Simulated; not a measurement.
# Timings for C2H5BrSn: PBE0, CCSD(T) and more

C2H5BrSn (SMILES C[CH2][Sn][Br]) has 9 atoms, and is taken here as neutral and with spin multiplicity 3, which need not be its ground state. A run at the CCSD(T)/def2-SVP level (111 basis functions) needed 51 s, on 2 threads of an Intel Xeon Platinum 8375C (Ice Lake). Every run below took under a minute.

Neighbour distances: Sn–Br 2.55 Å, Sn–C 2.32 Å, C–C 1.50 Å, C–H 1.10 to 1.11 Å. Single points, run with an electronic-structure code. Settings: unrestricted; core potential. Each one ran with 2 threads of an Intel Xeon Platinum 8375C (Ice Lake).
- MP2 (def2-TZVPP, 230 functions; 15 frozen orbitals): 13 s; energy −2865.36448 hartree, correlation energy −0.90772 hartree
- CCSD(T) (def2-SVP, 111 functions; 15 frozen orbitals): 51 s; energy −2864.69705 hartree, correlation energy −0.65156 hartree

No cost ratio is given, since the runs differ in settings.

Another geometry was used too. Neighbour distances: Sn–Br 2.55 Å, Sn–C 2.21 Å, C–C 1.52 Å, C–H 1.10 to 1.11 Å. Single point, run with an electronic-structure code. Settings: def2-TZVPD (232 functions); unrestricted; core potential. PBE0 took 14 s on 2 threads of an Intel Xeon Platinum 8375C (Ice Lake). Result: energy −2867.30258 hartree.

The CCSD(T)/def2-SVP run was launched with `dft run input.yaml --threads 2 --pin off --max-ram 4350MiB --events-out events.jsonl --progress --plain --runs-dir runs`.

Times are wall-clock times, each measured once on a host shared with other jobs, which makes it rough. The program was a development build of December 2026, and later builds may differ in speed. Unless noted, its times include a search for a lower state from other starts. The results hold for the settings shown, and need not be converged.
